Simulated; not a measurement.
# What PBE and r²SCAN cost for InSe

The system is a crystal of composition InSe. A run at the r²SCAN level (2 atoms, 16×16×16 k mesh) needed 84 s, on 1 thread of an Intel Xeon Platinum 8259CL (Cascade Lake).

Cell: 2 atoms, space group Fm-3m, edges of 4.190 Å, angles of 60°, 26.01 Å³ per atom. Single points with forces, stress, bands on a path, DOS, Bader charges, populations and fields on a grid, run with an electronic-structure code. Settings: a 16×16×16 k mesh; no spin polarisation.

| Method | Basis | Gap (eV) | Pressure (GPa) | Wall time | Hardware |
| --- | --- | --- | --- | --- | --- |
| PBE | PAW, 420 eV | none | 0.0 | 40 s | 1 thread, Intel Xeon Platinum 8375C (Ice Lake) |
| r²SCAN | PAW, 500 eV | none | −1.7 | 84 s | 1 thread, Intel Xeon Platinum 8259CL (Cascade Lake) |

No ratio is drawn from the two times, since the runs differ in hardware and settings.

Starting cell: 2 atoms, space group Fm-3m, edges of 3.632 Å, angles of 60°, 16.94 Å³ per atom. Relaxation of cell and atoms, run with an electronic-structure code. Settings: plane waves to 500 eV with PAW; a 6×6×6 k mesh; no spin polarisation. r²SCAN took 15 s on 1 thread of an Arm Neoverse V2. Result: relaxed volume 25.41 Å³/atom, no gap.

The r²SCAN (single point) run was launched with `dft run input.yaml --threads 1 --pin off --max-ram 2560MiB --backend cpu --events-out ev --progress --plain --runs-dir out`.

Each time is the wall time of a single run on a host shared with other jobs, which makes it rough. The times of the program are those of a development build of December 2026. The results hold for the settings shown, and need not be converged.
